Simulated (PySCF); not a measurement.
# Timings for C8H11NO: BP86 and WP04

C8H11NO (SMILES COC1C2CCC1(C#N)C2) has 21 atoms, and is taken here as neutral and with spin multiplicity 1. An NMR calculation at the WP04/6-31G* level (162 basis functions) needed 23 s in PySCF, on 1 thread of an Arm Neoverse V2.

Neighbour distances: C–O 1.40 to 1.41 Å, C–N 1.14 Å, C–C 1.43 to 1.55 Å, C–H 1.09 to 1.10 Å. NMR calculations, run with PySCF 2.14.0 (with in-house routines). Settings: 6-31G* (162 functions); density fitting. Hardware for each run: 1 thread of an Arm Neoverse V2.
- BP86: 35 s; mean C shielding 137.8 ppm, mean H shielding 29.70 ppm, HOMO–LUMO gap 5.88 eV
- WP04: 23 s; mean C shielding 132.6 ppm, mean H shielding 30.17 ppm, HOMO–LUMO gap 7.47 eV

With matching settings and hardware, WP04 took about 0.65 times as long as BP86. A ratio under one can come from fewer iterations or a quieter host.

Times are wall-clock times, each measured once on a shared host, where other jobs can slow it. The results hold for the settings shown, and need not be converged.
